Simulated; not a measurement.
# CH5Ge2N: results and run times by method

CH5Ge2N has 9 atoms, and is taken here as neutral and with spin multiplicity 1. A run at the r²SCAN-D4/def2-SVP level (117 basis functions) took 4.8 s, on 2 threads of an Intel Xeon at 2.5 GHz (Skylake/Cascade Lake).

Neighbour distances include: Ge–N 1.79 Å, Ge–C 2.05 Å, C–N 1.45 Å, Ge–H 1.64 Å. Single points, computed with an electronic-structure code. Hardware for each run: 2 threads of an Intel Xeon at 2.5 GHz (Skylake/Cascade Lake).

| Method | Basis | Energy (hartree) | HOMO–LUMO gap (eV) | Wall time | Notes |
| --- | --- | --- | --- | --- | --- |
| r²SCAN-D4 | def2-SVP (117 functions) | −4249.14487 | 1.81 | 4.8 s | no search from other starts |
| HF | STO-3G (51 functions) | −4197.46086 | – | 1.0 s |  |

No ratio is drawn from the two times, since the runs differ in settings.

The r²SCAN-D4/def2-SVP run was launched with `dft run input.yaml --threads 2 --pin off --max-ram 4350MiB --events-out events.jsonl --progress --plain --runs-dir runs`.

Each time is the wall time of a single run on a host shared with other jobs, which makes it rough. The program was a development build of December 2026, and later builds may differ in speed. Unless noted, its times include a search for a lower state from other starts. The results hold for the settings shown, and need not be converged.
